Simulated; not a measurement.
Timings for Si2H2O2Cl2: LDA, CCSD(T) and more

Si2H2O2Cl2 has 8 atoms, and is taken here as neutral and with spin multiplicity 1. A run at the CCSD(T)/def2-TZVPP level (258 basis functions) took 54 s, on 4 threads of an Arm Neoverse V2.

Neighbour distances: Si–Cl 2.02 Å, Si–Si 2.35 Å, Si–O 1.67 Å, Si–H 1.47 Å. Single points, computed with an electronic-structure code. Hardware for each run: 4 threads of an Arm Neoverse V2.

Method       Basis                       Energy (hartree)  Correlation energy (hartree)  HOMO–LUMO gap (eV)  Dipole (D)  Wall time  Notes
LDA          def2-TZVPP (258 functions)  −1645.08318       –                             6.63                –           1.4 s
RPBE-D3(BJ)  def2-TZVPP (258 functions)  −1651.31874       –                             –                   –           2.0 s
B97M-V       def2-TZVPP (258 functions)  −1651.00180       –                             7.54                –           8.0 s
r²SCAN-D4    def2-TZVPP (258 functions)  −1651.25470       –                             7.54                1.26        5.0 s      also forces
HF           6-31G* (104 functions)      −1647.95218       –                             –                   2.23        0.75 s     unrestricted; density fitting; also forces
HSE06-D4     def2-TZVPP (258 functions)  −1650.69834       –                             8.36                –           3.9 s
LC-ωPBE      def2-TZVPP (258 functions)  −1650.90437       –                             14.21               –           2.9 s
PBE0-D4      def2-TZVPP (258 functions)  −1650.73332       –                             9.14                –           3.8 s
PBE-QIDH     def2-TZVPP (258 functions)  −1650.37727       –                             –                   –           6.0 s      22 frozen orbitals
MP2          def2-QZVPP (454 functions)  −1649.37396       −1.15892                      –                   –           18 s       22 frozen orbitals
RPA@PBE      def2-TZVPP (258 functions)  −1649.77370       −1.69386                      –                   –           4.8 s      22 frozen orbitals
CCSD(T)      def2-TZVPP (258 functions)  −1649.31344       −1.15029                      –                   –           54 s       22 frozen orbitals

On like hardware and at like settings, PBE-QIDH/def2-TZVPP took about 4.4 times as long as LDA/def2-TZVPP, RPA@PBE/def2-TZVPP about 3.5 times and CCSD(T)/def2-TZVPP about 39 times. No ratio to LDA/def2-TZVPP is drawn for r²SCAN-D4/def2-TZVPP or MP2/def2-QZVPP, since the runs differ in settings.

The CCSD(T)/def2-TZVPP run was launched with:
    dft run in.yaml --threads 4 --pin off --events-out ev --progress --plain --max-ram 10444MiB

Each time is the wall time of a single run on a host shared with other jobs, which makes it rough. The times of the program are those of a development build of December 2026. Unless noted, its times include a search for a lower state from other starts. The results hold for the settings shown, and need not be converged.
